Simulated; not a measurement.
C5H5ClO: results and run times by method

C5H5ClO (SMILES CC1C(=O)C=C1Cl) has 12 atoms, and is taken here as neutral and with spin multiplicity 1. A run at the r²SCAN-D4/def2-SVP level (127 basis functions) finished in 2.8 s, on 2 threads of an Intel Xeon at 2.7 GHz. Every run below took under ten seconds.

Neighbour distances: C–Cl 1.68 Å, C–O 1.20 Å, C–C 1.35 to 1.56 Å, C–H 1.07 to 1.09 Å. Single points, computed with an electronic-structure code. Each one ran with 2 threads of an Intel Xeon at 2.7 GHz.

Method     Basis                     Energy (hartree)  Wall time  Notes
r²SCAN-D4  def2-SVP (127 functions)  −728.38968        2.8 s      no search from other starts
HF         STO-3G (44 functions)     −718.27825        0.57 s

No cost ratio is given, since the runs differ in settings.

The r²SCAN-D4/def2-SVP run was launched with:
    dft run input.yaml --threads 2 --pin off --max-ram 4350MiB --events-out events.jsonl --progress --plain --runs-dir runs

Times are wall-clock times, each measured once on a shared host, where other jobs can slow it. The program was a development build of December 2026, and later builds may differ in speed. Unless noted, its times include a search for a lower state from other starts. The results hold for the settings shown, and need not be converged.
